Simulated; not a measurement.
# Timings for CoNiTe4: PBE and r²SCAN

The system is a crystal of composition CoNiTe4. A relaxation of cell and atoms at the r²SCAN level (6 atoms, 6×10×6 k mesh) needed 7.4 min, on 1 thread of an Intel Xeon 6975P-C (Granite Rapids). Every run below took under ten minutes.

Starting cell: 6 atoms, space group P2/m, edges of 5.539, 3.817 and 6.637 Å, angles of 90°, 90.5° and 90°, 23.38 Å³ per atom. Relaxations of cell and atoms, computed with an electronic-structure code. Settings: no spin polarisation.

| Method | Basis | k mesh | Relaxed volume (Å³/atom) | Gap (eV) | Wall time | Hardware |
| --- | --- | --- | --- | --- | --- | --- |
| PBE | PAW, 420 eV | 8×10×6 | 23.42 | none | 7.8 min | 1 thread, Arm Neoverse V2 |
| r²SCAN | PAW, 500 eV | 6×10×6 | 23.52 | none | 7.4 min | 1 thread, Intel Xeon 6975P-C (Granite Rapids) |

No ratio is drawn from the two times, since the runs differ in hardware and settings.

The r²SCAN run was launched with `dft run input.yaml --threads 1 --pin off --max-ram 2560MiB --backend cpu --events-out ev --progress --plain --runs-dir out`.

Each time is the wall time of a single run on a shared host, where other jobs can slow it. The times of the program are those of a development build of December 2026. The results hold for the settings shown, and need not be converged.
